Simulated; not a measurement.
# C6H5BS at 3 levels of theory: results, times and hardware

C6H5BS (SMILES Bc1ccc(C#C)s1) has 13 atoms, and is taken here as neutral and with spin multiplicity 1. A run at the CCSD(T)/def2-SVP level (141 basis functions) needed 15 s, on 2 threads of an Intel Xeon 6975P-C (Granite Rapids).

Neighbour distances include: C–S 1.72 to 1.73 Å, C–C 1.21 to 1.41 Å, B–C 1.52 Å, C–H 1.07 to 1.09 Å. Single points, run with an electronic-structure code. Each one ran with 2 threads of an Intel Xeon 6975P-C (Granite Rapids).
- MP2 (def2-TZVPP, 329 functions; 12 frozen orbitals): 11 s; energy −653.55038 hartree, correlation energy −1.20161 hartree
- CCSD(T) (def2-SVP, 141 functions; 12 frozen orbitals): 15 s; energy −653.00359 hartree, correlation energy −1.07593 hartree

No cost ratio is given, since the runs differ in settings.

Another geometry was used too. Neighbour distances include: C–S 1.73 to 1.75 Å, C–C 1.20 to 1.40 Å, B–C 1.52 Å, C–H 1.05 to 1.08 Å. Single point, computed with an electronic-structure code. Settings: def2-SVP (141 functions); no search from other starts. r²SCAN-D4 took 1.9 s on 2 threads of an Intel Xeon 6975P-C (Granite Rapids). Result: energy −654.10551 hartree, HOMO–LUMO gap 3.25 eV.

The CCSD(T)/def2-SVP run was launched with `dft run input.yaml --threads 2 --pin off --max-ram 5220MiB --events-out events.jsonl --progress --plain --runs-dir runs`.

Each time is the wall time of a single run on a shared host, where other jobs can slow it. The program was a development build of December 2026, and later builds may differ in speed. Unless noted, its times include a search for a lower state from other starts. The results hold for the settings shown, and need not be converged.
